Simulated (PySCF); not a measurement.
Timings for C3H2F5NO: ωB97X-D and PBE0

C3H2F5NO (SMILES NC(=O)C(F)(F)C(F)(F)F) has 12 atoms, and is taken here as neutral and with spin multiplicity 1. An NMR calculation at the PBE0/pcSseg-1 level (180 basis functions) finished in 24 s in PySCF, on 1 thread of an Arm Neoverse V1.

Neighbour distances include: C–F 1.33 to 1.36 Å, C–O 1.20 Å, C–N 1.34 Å, C–C 1.55 to 1.57 Å. NMR calculations, run with PySCF 2.14.0 (with in-house routines). Settings: density fitting. Each run used 1 thread of an Arm Neoverse V1.

Method   Basis                        Mean C shielding (ppm)  Mean H shielding (ppm)  HOMO–LUMO gap (eV)  Wall time  Notes
PBE0     pcSseg-1 (180 functions)     52.3                    26.48                   7.83                24 s       also field gradients
ωB97X-D  Sadlej pVTZ (258 functions)  57.8                    26.64                   11.10               94 s

No ratio is drawn from the two times, since the runs differ in settings.

Times are wall-clock times, each measured once on a host shared with other jobs, which makes it rough. The results hold for the settings shown, and need not be converged.
